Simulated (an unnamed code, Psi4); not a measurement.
# What CCSD(T) cost for C4H5F

C4H5F (SMILES C=CC(=C)F) has 10 atoms, and is taken here as neutral and with spin multiplicity 1. A run at the CCSD(T)/def2-TZVPP level (225 basis functions) finished in 88 s in the unnamed code, on 4 threads of an Arm Neoverse V1.

Neighbour distances: C–F 1.34 Å, C–C 1.33 to 1.45 Å, C–H 1.08 to 1.09 Å. Single points, run with the unnamed code. Each run used 4 threads of an Arm Neoverse V1.

| Method | Basis | Energy (hartree) | Correlation energy (hartree) | HOMO–LUMO gap (eV) | Dipole (D) | Wall time | Notes |
| --- | --- | --- | --- | --- | --- | --- | --- |
| LDA | def2-TZVPP (225 functions) | −253.24506 | – | 3.93 | – | 0.90 s |  |
| BLYP-D4 | def2-TZVPP (225 functions) | −255.27405 | – | 3.94 | – | 1.5 s |  |
| B97M-V | def2-TZVPP (225 functions) | −255.30541 | – | 4.36 | – | 7.0 s |  |
| r²SCAN-D4 | def2-TZVPP (225 functions) | −255.19907 | – | 4.29 | 1.29 | 3.5 s | also forces |
| HSE06-D4 | def2-TZVPP (225 functions) | −255.03724 | – | 5.15 | – | 1.9 s |  |
| PBE0-D4 | def2-TZVPP (225 functions) | −255.05067 | – | 5.93 | – | 1.9 s |  |
| ωB97X-V | def2-TZVPP (225 functions) | −255.25107 | – | 10.29 | – | 5.5 s |  |
| B2PLYP | def2-TZVPP (225 functions) | −255.13875 | – | – | – | 4.1 s | 5 frozen orbitals |
| MP2 | def2-QZVPP (435 functions) | −254.84292 | −0.95116 | – | – | 18 s | 5 frozen orbitals |
| RPA@PBE | def2-TZVPP (225 functions) | −255.24792 | −1.41986 | – | – | 3.7 s | 5 frozen orbitals |
| CCSD(T) | def2-TZVPP (225 functions) | −254.83742 | −0.95682 | – | – | 88 s | 5 frozen orbitals |

At the same numerical settings on the same kind of machine, B2PLYP/def2-TZVPP took about 2.7 times as long as BLYP-D4/def2-TZVPP, RPA@PBE/def2-TZVPP about 2.4 times and CCSD(T)/def2-TZVPP about 59 times. No ratio to BLYP-D4/def2-TZVPP is drawn for r²SCAN-D4/def2-TZVPP or MP2/def2-QZVPP, since the runs differ in settings.

Another geometry was used too. Neighbour distances: C–F 1.34 Å, C–C 1.33 to 1.45 Å, C–H 1.08 Å. Single points, run with Psi4 1.11. Settings: density fitting. Each one ran with 2 threads of an AMD EPYC 7R43 (Zen 3).

| Method | Basis | Energy (hartree) | Correlation energy (hartree) | HOMO–LUMO gap (eV) | Dipole (D) | Notes |
| --- | --- | --- | --- | --- | --- | --- |
| PBE-D4 | def2-TZVPP (225 functions) | −255.03711 | – | 3.96 | 1.23 |  |
| r²SCAN-D4 | def2-TZVPP (225 functions) | −255.19917 | – | 4.29 | 1.29 |  |
| B3LYP-D4 | def2-TZVPP (225 functions) | −255.35343 | – | 5.51 | 1.35 |  |
| MP2 | def2-QZVPP (435 functions) | −254.84250 | −0.95088 | – | – | 5 frozen orbitals; density fitting for correlation |
| CCSD(T) | def2-TZVPP (225 functions) | −254.83788 | −0.95740 | – | – | 5 frozen orbitals; density fitting for correlation |

No ratio to PBE-D4/def2-TZVPP is drawn for the higher levels, since the runs differ in settings.

The CCSD(T)/def2-TZVPP (unnamed code) run was launched with `dft run in.yaml --threads 4 --pin off --events-out ev --progress --plain --max-ram 10444MiB`.

Times are wall-clock times, each measured once on a host shared with other jobs, which makes it rough. The unnamed code was a development build of December 2026, and later builds may differ in speed. Unless noted, its times include a search for a lower state from other starts. Results belong to these settings; their convergence is not shown here.
